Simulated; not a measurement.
# What PBE and CCSD(T) cost for C2H3AlSi

C2H3AlSi has 7 atoms, and is taken here as neutral and with spin multiplicity 1. A run at the CCSD(T)/def2-TZVPP level (188 basis functions) needed 34 s, on 2 threads of an Arm Neoverse V1. Every run below took under a minute.

Neighbour distances include: Al–Si 2.36 Å, Si–C 1.75 Å, Al–C 1.97 to 2.46 Å, C–C 1.35 Å. Single points, computed with an electronic-structure code. Settings: def2-TZVPP (188 functions). Each run used 2 threads of an Arm Neoverse V1.

| Method | Energy (hartree) | Correlation energy (hartree) | HOMO–LUMO gap (eV) | Wall time | Notes |
| --- | --- | --- | --- | --- | --- |
| PBE-D4 | −609.51690 | – | – | 2.3 s |  |
| r²SCAN-D4 | −609.79394 | – | – | 5.0 s |  |
| B3LYP-D4 | −609.94509 | – | – | 2.9 s |  |
| PBE0-D4 | −609.56439 | – | 4.73 | 3.0 s |  |
| ωB97M-V | −609.82010 | – | – | 10 s |  |
| CCSD(T) | −608.82999 | −0.56383 | – | 34 s | 12 frozen orbitals |

With matching settings and hardware, r²SCAN-D4 took about 2.2 times as long as PBE-D4, ωB97M-V about 4.4 times and CCSD(T) about 15 times.

The CCSD(T) run was launched with `dft run in.yaml --threads 2 --pin off --events-out ev --progress --plain --max-ram 4352MiB`.

Times are wall-clock times, each measured once on a shared host, where other jobs can slow it. The times of the program are those of a development build of December 2026. Unless noted, its times include a search for a lower state from other starts. The results hold for the settings shown, and need not be converged.
